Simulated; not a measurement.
# LiSn5: results and run times by method

LiSn5 has 6 atoms, and is taken here with a charge of +1 and with spin multiplicity 1. A run at the CCSD(T)/def2-SVP level (139 basis functions) needed 83 s, on 4 threads of an Arm Neoverse V1, building on an earlier run. Every run below took under five minutes.

Neighbour distances: Sn–Sn 2.85 to 3.40 Å, Li–Sn 2.82 to 2.94 Å. Single points, computed with an electronic-structure code. Settings: no search from other starts; core potential; started from an earlier run. Hardware for each run: 4 threads of an Arm Neoverse V1.

| Method | Basis | Energy (hartree) | Correlation energy (hartree) | HOMO–LUMO gap (eV) | Wall time | Notes |
| --- | --- | --- | --- | --- | --- | --- |
| PBE-D4 | def2-TZVP (264 functions) | −1079.01606 | – | 1.37 | 7.0 s | also forces |
| revPBE-D4 | def2-TZVP (264 functions) | −1079.27987 | – | 1.39 | 6.0 s |  |
| r²SCAN-D4 | def2-TZVP (264 functions) | −1079.41315 | – | 1.56 | 14 s |  |
| BHLYP-D4 | def2-TZVP (264 functions) | −1078.66784 | – | 3.75 | 14 s |  |
| PBE0-D4 | def2-TZVP (264 functions) | −1079.03769 | – | 2.58 | 15 s |  |
| PBE-QIDH | def2-TZVP (264 functions) | −1078.03727 | – | – | 23 s | 20 frozen orbitals |
| MP2 | def2-TZVP (264 functions) | −1075.79056 | −1.63706 | – | 18 s | 20 frozen orbitals |
| CCSD(T) | def2-SVP (139 functions) | −1074.68746 | −0.56757 | – | 83 s | 20 frozen orbitals |

No ratio to PBE-D4/def2-TZVP is drawn for the higher levels, since the runs differ in settings.

The CCSD(T)/def2-SVP run was launched with `dft run in.yaml --threads 4 --pin off --events-out ev --progress --plain --max-ram 4787MiB`.

Times are wall-clock times, each measured once on a host shared with other jobs, which makes it rough. The program was a development build of December 2026, and later builds may differ in speed. Results belong to these settings; their convergence is not shown here.
